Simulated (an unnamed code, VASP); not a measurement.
# Timings for Si23AsO48: PBE, HSE06 and more

The system is a supercell of composition Si23AsO48 with a charge of +1 per cell. A run at the HSE06 level (72 atoms, 1×1×1 k mesh) needed 9.7 min in VASP, on one NVIDIA H100 GPU and 4 MPI ranks on an AMD EPYC 7R13 (Zen 3).

Cell: 72 atoms, edges of 10.042, 10.042 and 11.019 Å, angles of 90°, 90° and 120°, 13.36 Å³ per atom. Single points with forces and stress, run with VASP 6.6.1. Settings: a 1×1×1 k mesh; no spin polarisation.

| Method | Basis | Largest force (eV/Å) | Wall time | Hardware | Notes |
| --- | --- | --- | --- | --- | --- |
| PBE | PAW (As, O, Si), 520 eV | 0.365 | 7.0 min | 1 MPI rank, AMD EPYC (Zen 5) |  |
| r²SCAN | PAW (As, O, Si), 580 eV | 0.334 | 15 min | 1 MPI rank, Intel Xeon Platinum 8559C (Emerald Rapids) |  |
| HSE06 | PAW (As, O, Si), 520 eV | 0.526 | 9.7 min | 1 × NVIDIA H100 + 4 MPI ranks, AMD EPYC 7R13 (Zen 3) | PRECFOCK = Fast; also fields on a grid |

No ratio to PBE is drawn for r²SCAN or HSE06, since the runs differ in hardware and settings. The times of r²SCAN and HSE06 include a first step with PBE, which took 5.3 min and 3.3 min.

The cell is the same as above. Single points with forces, computed with the unnamed code. Settings: no spin polarisation. Hardware for each run: 8 threads of an Intel Xeon 6975P-C (Granite Rapids).

| Method | Basis | k mesh | Gap (eV) | Largest force (eV/Å) | Notes |
| --- | --- | --- | --- | --- | --- |
| PBE | PAW (an earlier set), 420 eV | 2×2×2 shifted | 3.98 | 0.017 | started from an earlier run; also populations and analysis of states |
| r²SCAN | PAW (an earlier set), 500 eV | 1×1×1 | 4.60 | 0.529 |  |
| HSE06 | PAW (an earlier set), 420 eV | 1×1×1 | 5.94 | 0.740 | started from an earlier run; also populations and analysis of states |

No ratio to PBE is drawn for r²SCAN or HSE06, since the runs differ in settings.

Each step of the HSE06 (VASP) run was launched with `mpirun -np 4 vasp_gam > vasp.out`.

Times are wall-clock times, each measured once on a host shared with other jobs, which makes it rough. Other jobs may have used the GPU too. Gaps lie between the cell's highest filled and lowest empty level on the k mesh. The 1×1×1 mesh is coarse, and a denser one would cost more. Results belong to these settings; their convergence is not shown here.
